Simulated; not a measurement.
# How long does r²SCAN take for CH2AlGaN?

CH2AlGaN (SMILES [Ga][N]1[CH][AlH]1) has 6 atoms, and is taken here as neutral and with spin multiplicity 2. A run at the r²SCAN-D4/def2-SVP level (88 basis functions) took 3.3 s, on 2 threads of an Intel Xeon Platinum 8259CL (Cascade Lake).

Neighbour distances include: Ga–N 2.02 Å, Al–N 1.91 Å, Al–C 2.00 Å, C–N 1.32 Å. Single points, computed with an electronic-structure code. Settings: unrestricted. Each one ran with 2 threads of an Intel Xeon Platinum 8259CL (Cascade Lake).

| Method | Basis | Energy (hartree) | Wall time | Notes |
| --- | --- | --- | --- | --- |
| r²SCAN-D4 | def2-SVP (88 functions) | −2260.78570 | 3.3 s | no search from other starts |
| HF | STO-3G (39 functions) | −2232.17704 | 7.5 s |  |

No cost ratio is given, since the runs differ in settings. ⟨S²⟩ of the unrestricted determinant reaches 2.07, against 0.75 for a pure spin state.

The r²SCAN-D4/def2-SVP run was launched with `dft run input.yaml --threads 2 --pin off --max-ram 4350MiB --events-out events.jsonl --progress --plain --runs-dir runs`.

Each time is the wall time of a single run on a host shared with other jobs, which makes it rough. The program was a development build of December 2026, and later builds may differ in speed. Unless noted, its times include a search for a lower state from other starts. Results belong to these settings; their convergence is not shown here.
